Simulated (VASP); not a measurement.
Timings for LaRu2Al3: PBEsol and r²SCAN

The system is a crystal of composition LaRu2Al3. A relaxation of cell and atoms at the r²SCAN level (6 atoms, 4×4×4 k mesh) finished in 34 min in VASP, with 1 MPI rank on an AMD EPYC (Zen 5).

Starting cell: 6 atoms, space group P6/mmm, edges of 5.523, 5.523 and 4.238 Å, angles of 90°, 90° and 120°, 18.66 Å³ per atom. Relaxations of cell and atoms, computed with VASP 6.6.1. Settings: a 4×4×4 k mesh; no spin polarisation. Each one ran with 1 MPI rank on an AMD EPYC (Zen 5).

Method  Basis                        Relaxed volume (Å³/atom)  Gap (eV)  Wall time
PBEsol  PAW (Al, La, Ru_pv), 500 eV  17.73                     none      5.0 min
r²SCAN  PAW (Al, La, Ru_pv), 550 eV  18.03                     none      34 min

No cost ratio is given, since the runs differ in settings. The time of r²SCAN includes a first relaxation with PBE, which took 5.4 min.

Each step of the r²SCAN run was launched with:
    mpirun -np 1 vasp_std > vasp.out

Times are wall-clock times, each measured once on a host shared with other jobs, which makes it rough. Results belong to these settings; their convergence is not shown here.
